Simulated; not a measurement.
# Timings for In6: PBE, CCSD(T) and more

In6 has 6 atoms, and is taken here as neutral and with spin multiplicity 1. A run at the CCSD(T)/def2-SVP level (156 basis functions) needed 38 s, on 4 threads of an Intel Xeon 6975P-C (Granite Rapids), building on an earlier run. Every run below took under a minute.

Neighbour distances: In–In 2.93 to 3.36 Å. Single points, computed with an electronic-structure code. Settings: no search from other starts; core potential; started from an earlier run. Each run used 4 threads of an Intel Xeon 6975P-C (Granite Rapids).

| Method | Basis | Energy (hartree) | Correlation energy (hartree) | HOMO–LUMO gap (eV) | Wall time | Notes |
| --- | --- | --- | --- | --- | --- | --- |
| PBE-D4 | def2-TZVP (300 functions) | −1141.04979 | – | 0.62 | 4.0 s | also forces |
| B97M-V | def2-TZVP (300 functions) | −1140.99980 | – | 0.60 | 13 s |  |
| r²SCAN-D4 | def2-TZVP (300 functions) | −1141.42370 | – | 0.79 | 6.5 s |  |
| PBE0-D4 | def2-TZVP (300 functions) | −1141.00918 | – | 1.72 | 10 s |  |
| r²SCAN0-D4 | def2-TZVP (300 functions) | −1141.20738 | – | 1.83 | 12 s |  |
| CCSD(T) | def2-SVP (156 functions) | −1135.93418 | −0.61023 | – | 38 s | 24 frozen orbitals |

No ratio to PBE-D4/def2-TZVP is drawn for the higher levels, since the runs differ in settings.

The CCSD(T)/def2-SVP run was launched with `dft run in.yaml --threads 4 --pin off --events-out ev --progress --plain --max-ram 4787MiB`.

Each time is the wall time of a single run on a host shared with other jobs, which makes it rough. The program was a development build of December 2026, and later builds may differ in speed. The results hold for the settings shown, and need not be converged.
